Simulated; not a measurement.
# How long does CCSD(T) take for C4H7FSeSi?

C4H7FSeSi (SMILES FCC1=C[SiH2][Se]C1) has 14 atoms, and is taken here as neutral and with spin multiplicity 1. A run at the CCSD(T)/def2-SVP level (155 basis functions) needed 47 s, on 4 threads of an Arm Neoverse V1. Every run below took under a minute.

Neighbour distances include: Si–Se 2.30 Å, C–Se 1.99 Å, Si–C 1.86 Å, C–F 1.37 Å. Single points, run with an electronic-structure code. Hardware for each run: 4 threads of an Arm Neoverse V1.

| Method | Basis | Energy (hartree) | Correlation energy (hartree) | Wall time | Notes |
| --- | --- | --- | --- | --- | --- |
| MP2 | def2-TZVPP (343 functions) | −2945.17181 | −1.28994 | 11 s | 19 frozen orbitals |
| CCSD(T) | def2-SVP (155 functions) | −2944.32199 | −1.13772 | 47 s | 19 frozen orbitals |

No ratio is drawn from the two times, since the runs differ in settings.

Another geometry was used too. Neighbour distances include: Si–Se 2.28 Å, C–Se 1.97 Å, Si–C 1.88 Å, C–F 1.38 Å. Single point, run with an electronic-structure code. Settings: def2-SVP (155 functions); no search from other starts. r²SCAN-D4 took 2.6 s on 4 threads of an Arm Neoverse V1. Result: energy −2946.78613 hartree.

The CCSD(T)/def2-SVP run was launched with `dft run input.yaml --threads 4 --pin off --max-ram 7830MiB --events-out events.jsonl --progress --plain --runs-dir runs`.

Times are wall-clock times, each measured once on a shared host, where other jobs can slow it. The program was a development build of December 2026, and later builds may differ in speed. Unless noted, its times include a search for a lower state from other starts. Results belong to these settings; their convergence is not shown here.
